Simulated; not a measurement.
CH3O3Tc: results and run times by method

CH3O3Tc has 8 atoms, and is taken here as neutral and with spin multiplicity 1. A run at the CCSD(T)/def2-TZVP level (182 basis functions) finished in 96 s, on 4 threads of an Arm Neoverse V2, building on an earlier run.

Neighbour distances: Tc–O 1.68 Å, Tc–C 2.08 Å, C–H 1.10 Å. Single points, computed with an electronic-structure code. Settings: no search from other starts. Each one ran with 4 threads of an Arm Neoverse V2.

Method      Basis                      Energy (hartree)  Correlation energy (hartree)  HOMO–LUMO gap (eV)  Wall time  Notes
PBE-D4      def2-TZVP (182 functions)  −346.38488        –                             3.76                1.4 s      core potential; started from an earlier run
revPBE-D4   def2-TZVP (182 functions)  −346.63253        –                             3.77                1.4 s      core potential; started from an earlier run
B97M-V      def2-TZVP (182 functions)  −346.52857        –                             4.27                6.5 s      core potential; started from an earlier run
r²SCAN-D4   def2-TZVP (182 functions)  −346.52389        –                             4.11                3.1 s      core potential; started from an earlier run
HF          STO-3G (50 functions)      −4423.85134       –                             13.40               0.25 s
BHLYP-D4    def2-TZVP (182 functions)  −346.25483        –                             8.47                2.1 s      core potential; started from an earlier run
r²SCAN0-D4  def2-TZVP (182 functions)  −346.36835        –                             6.39                3.3 s      core potential; started from an earlier run
r²SCANh-D4  def2-TZVP (182 functions)  −346.46076        –                             5.01                3.3 s      core potential; started from an earlier run
B2PLYP      def2-TZVP (182 functions)  −346.31712        –                             –                   3.6 s      4 frozen orbitals; core potential; started from an earlier run
RPA@PBE     def2-TZVP (182 functions)  −346.33432        −2.13475                      –                   3.5 s      4 frozen orbitals; core potential; started from an earlier run
CCSD(T)     def2-TZVP (182 functions)  −345.82793        −1.54141                      –                   96 s       4 frozen orbitals; core potential; started from an earlier run

No ratio to PBE-D4/def2-TZVP is drawn for the higher levels, because of a start from an earlier run.

The CCSD(T)/def2-TZVP run was launched with:
    dft run in.yaml --threads 4 --pin off --events-out ev --progress --plain --max-ram 3916MiB

Times are wall-clock times, each measured once on a shared host, where other jobs can slow it. The program was a development build of December 2026, and later builds may differ in speed. The results hold for the settings shown, and need not be converged.
